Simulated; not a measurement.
# GaAl2 at 12 levels of theory: results, times and hardware

GaAl2 has 3 atoms, and is taken here as neutral and with spin multiplicity 4, which need not be its ground state. A run at the CCSDTQ/cc-pVDZ level (63 basis functions) finished in 97 s, on one NVIDIA H100 GPU and 2 threads of an AMD EPYC 7R13 (Zen 3). Every run below took under five minutes.

Neighbour distances: Ga–Al 2.57 to 2.96 Å, Al–Al 2.58 Å. Single points, run with an electronic-structure code.

| Method | Basis | Energy (hartree) | Correlation energy (hartree) | Wall time | Hardware | Notes |
| --- | --- | --- | --- | --- | --- | --- |
| LDA | cc-pVTZ (111 functions) | −2404.58217 | – | 11 s | 1 × NVIDIA H100 + 2 threads, AMD EPYC 7R13 (Zen 3) | unrestricted |
| PBE | cc-pVTZ (111 functions) | −2409.14847 | – | 6.5 s | 1 × NVIDIA H100 + 2 threads, AMD EPYC 7R13 (Zen 3) | unrestricted |
| r²SCAN | cc-pVTZ (111 functions) | −2409.63476 | – | 8.0 s | 1 × NVIDIA H100 + 2 threads, AMD EPYC 7R13 (Zen 3) | unrestricted |
| HF | cc-pVTZ (111 functions) | −2407.08512 | – | 15 s | 1 thread, AMD EPYC 7R13 (Zen 3) | unrestricted |
| B3LYP | cc-pVTZ (111 functions) | −2409.78875 | – | 6.0 s | 1 × NVIDIA H100 + 2 threads, AMD EPYC 7R13 (Zen 3) | unrestricted |
| PBE0 | cc-pVTZ (111 functions) | −2409.22550 | – | 7.5 s | 1 × NVIDIA H100 + 2 threads, AMD EPYC 7R13 (Zen 3) | unrestricted |
| ωB97M-V | cc-pVTZ (111 functions) | −2409.56138 | – | 13 s | 1 × NVIDIA H100 + 2 threads, AMD EPYC 7R13 (Zen 3) | unrestricted |
| B2PLYP | cc-pVTZ (111 functions) | −2409.05099 | – | 12 s | 1 × NVIDIA H100 + 2 threads, AMD EPYC 7R13 (Zen 3) | 24 frozen orbitals; unrestricted |
| RPA@PBE | cc-pVTZ (111 functions) | −2407.39343 | −0.34441 | 18 s | 1 × NVIDIA H100 + 2 threads, AMD EPYC 7R13 (Zen 3) | 24 frozen orbitals; unrestricted |
| CCSD(T) | cc-pVTZ (111 functions) | −2407.29055 | −0.20543 | 23 s | 1 × NVIDIA H100 + 2 threads, AMD EPYC 7R13 (Zen 3) | 24 frozen orbitals; unrestricted |
| CCSDT(Q) | cc-pVTZ (111 functions) | −2407.29415 | −0.20903 | 25 s | 1 × NVIDIA H100 + 2 threads, AMD EPYC 7R13 (Zen 3) | 24 frozen orbitals; unrestricted |
| CCSDTQ | cc-pVDZ (63 functions) | −2407.18752 | −0.19227 | 97 s | 1 × NVIDIA H100 + 2 threads, AMD EPYC 7R13 (Zen 3) | 24 frozen orbitals; restricted open-shell |

No ratio to PBE/cc-pVTZ is drawn for the higher levels, because of different settings or searches for a lower state. CCSDT(Q)/cc-pVTZ lies 3.60 millihartree below CCSD(T)/cc-pVTZ. A busy host probably lengthened several of these runs.

The CCSDTQ/cc-pVDZ run was launched with `dft run in.yaml --threads 2 --pin off --events-out ev --progress --plain --max-ram 24576MiB --backend cuda --devices 0, --max-vram 18GiB`.

Each time is the wall time of a single run on a shared host, where other jobs can slow it. Other jobs may have used the GPU too. The program was a development build of December 2026, and later builds may differ in speed. Unless noted, its times include a search for a lower state from other starts. The results hold for the settings shown, and need not be converged.
